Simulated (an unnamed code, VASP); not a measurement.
# CoCd at 2 levels of theory: results, times and hardware

The system is a crystal of composition CoCd. A relaxation of cell and atoms at the r²SCAN level (2 atoms, 14×14×14 k mesh) took 92 s in the unnamed code, on 1 thread of an Arm Neoverse V2.

Starting cell: 2 atoms, space group Pm-3m, edges of 3.192 Å, angles of 90°, 16.26 Å³ per atom. Relaxation of cell and atoms, run with the unnamed code. Further output: populations and fields on a grid. Settings: plane waves to 500 eV with PAW; a 14×14×14 k mesh; spin-polarised. r²SCAN took 92 s on 1 thread of an Arm Neoverse V2. Result: relaxed volume 16.35 Å³/atom, no gap, net moment 1.85 μB.

Starting cell: 2 atoms, space group Pm-3m, edges of 3.265 Å, angles of 90°, 17.40 Å³ per atom. Relaxation of cell and atoms, run with VASP 6.6.1. Further output: populations. Settings: plane waves to 600 eV with PAW (Cd, Co); a 6×6×6 k mesh; spin-polarised; PBE with 1 MPI rank on an Intel Xeon Platinum 8559C (Emerald Rapids). Result: relaxed volume 15.53 Å³/atom, no gap, net moment 1.38 μB.

The r²SCAN run was launched with `dft run input.yaml --threads 1 --pin off --max-ram 2560MiB --backend cpu --events-out ev --progress --plain --runs-dir out`.

Each time is the wall time of a single run on a host shared with other jobs, which makes it rough. The unnamed code was a development build of December 2026, and later builds may differ in speed. With spin, its times can include a search for a lower state. Some runs may not have reached the lowest state. Results belong to these settings; their convergence is not shown here.
